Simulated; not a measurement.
# Timings for CH3Cl2FMoOS: LDA, CCSD(T) and more

CH3Cl2FMoOS (SMILES C[O][Mo]([F])(=[S])([Cl])[Cl]) has 10 atoms, and is taken here as neutral and with spin multiplicity 1. A run at the CCSD(T)/def2-TZVPP level (317 basis functions) finished in 20 s, on one NVIDIA H100 GPU and 2 threads of an AMD EPYC 7R13 (Zen 3). Every run below took under a minute.

Neighbour distances include: Mo–Cl 2.28 to 2.30 Å, Mo–S 2.07 Å, Mo–F 1.86 Å, Mo–O 1.83 Å. Single points, run with an electronic-structure code. Settings: core potential. Each one ran with one NVIDIA H100 GPU and 2 threads of an AMD EPYC 7R13 (Zen 3).

| Method | Basis | Energy (hartree) | Correlation energy (hartree) | HOMO–LUMO gap (eV) | Dipole (D) | Wall time | Notes |
| --- | --- | --- | --- | --- | --- | --- | --- |
| LDA | def2-TZVPP (317 functions) | −1596.16922 | – | 2.44 | – | 9.0 s |  |
| BLYP-D4 | def2-TZVPP (317 functions) | −1602.10918 | – | 2.43 | – | 8.0 s |  |
| B97M-V | def2-TZVPP (317 functions) | −1601.74038 | – | 2.81 | – | 5.5 s |  |
| r²SCAN-D4 | def2-TZVPP (317 functions) | −1601.99651 | – | 2.74 | 3.26 | 8.0 s | also forces |
| HSE06-D4 | def2-TZVPP (317 functions) | −1601.41324 | – | 3.62 | – | 9.0 s |  |
| PBE0-D4 | def2-TZVPP (317 functions) | −1601.44578 | – | 4.39 | – | 8.0 s |  |
| ωB97X-V | def2-TZVPP (317 functions) | −1601.78166 | – | 8.68 | – | 15 s |  |
| PBE-QIDH | def2-TZVPP (317 functions) | −1601.09631 | – | – | – | 9.5 s | 18 frozen orbitals |
| MP2 | def2-QZVPP (552 functions) | −1600.27244 | −2.01497 | – | – | 15 s | 18 frozen orbitals |
| RPA@PBE | def2-TZVPP (317 functions) | −1600.82914 | −2.74711 | – | – | 8.5 s | 18 frozen orbitals |
| CCSD(T) | def2-TZVPP (317 functions) | −1600.12617 | −1.92169 | – | – | 20 s | 18 frozen orbitals |

No ratio to LDA/def2-TZVPP is drawn for the higher levels, because of different settings or a GPU on a shared host.

The CCSD(T)/def2-TZVPP run was launched with `dft run in.yaml --threads 2 --pin off --events-out ev --progress --plain --max-ram 32768MiB --backend cuda --devices 0, --max-vram 18GiB`.

Times are wall-clock times, each measured once on a host shared with other jobs, which makes it rough. Other jobs may have used the GPU too. The times of the program are those of a development build of December 2026. Unless noted, its times include a search for a lower state from other starts. The results hold for the settings shown, and need not be converged.
